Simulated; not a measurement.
# The cost of calculations on MgCd4S3

The system is a crystal of composition MgCd4S3. A run at the r²SCAN level (8 atoms, 12×12×4 k mesh) needed 2.6 min, on 1 thread of an Intel Xeon Platinum 8259CL (Cascade Lake). Every run below took under five minutes.

Cell: 8 atoms, space group P3m1, edges of 4.066, 4.066 and 14.438 Å, angles of 90°, 90° and 120°, 25.84 Å³ per atom. Single points with forces and stress, computed with an electronic-structure code. Settings: no spin polarisation. Each run used 1 thread of an Intel Xeon Platinum 8259CL (Cascade Lake).

| Method | Basis | k mesh | Gap (eV) | Pressure (GPa) | Largest force (eV/Å) | Wall time |
| --- | --- | --- | --- | --- | --- | --- |
| PBE | PAW, 420 eV | 6×6×2 | 0.28 | 0.0 | 0.018 | 13 s |
| r²SCAN | PAW, 500 eV | 12×12×4 | 0.03 | −1.4 | 0.083 | 2.6 min |

No ratio is drawn from the two times, since the runs differ in settings.

The r²SCAN run was launched with `dft run input.yaml --threads 1 --pin off --max-ram 2560MiB --backend cpu --events-out ev --progress --plain --runs-dir out`.

Each time is the wall time of a single run on a host shared with other jobs, which makes it rough. The program was a development build of December 2026, and later builds may differ in speed. Gaps are read on the k mesh, which can miss the band edges. Results belong to these settings; their convergence is not shown here.
